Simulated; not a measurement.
# How long does PBE0 take for Al2Se3?

Al2Se3 has 5 atoms, and is taken here with a charge of −1 and with spin multiplicity 2. A run at the PBE0-D4/def2-TZVPD level (257 basis functions) took 17 s, on 4 threads of an Arm Neoverse V2.

Neighbour distances: Al–Se 2.21 to 2.43 Å, Al–Al 2.76 Å. Single points, computed with an electronic-structure code. Settings: def2-TZVPD (257 functions); unrestricted; no search from other starts. Each run used 4 threads of an Arm Neoverse V2.
- PBE-D4 (started from an earlier run): 11 s; energy −7688.48625 hartree
- r²SCAN-D4 (started from an earlier run): 21 s; energy −7689.74653 hartree
- PBE0-D4: 17 s; energy −7688.75706 hartree

No ratio to PBE-D4 is drawn for r²SCAN-D4 or PBE0-D4, because of different settings or a start from an earlier run.

The PBE0-D4 run was launched with `dft run in.yaml --threads 4 --pin off --events-out ev --progress --plain --max-ram 4787MiB`.

Each time is the wall time of a single run on a host shared with other jobs, which makes it rough. The program was a development build of December 2026, and later builds may differ in speed. Results belong to these settings; their convergence is not shown here.
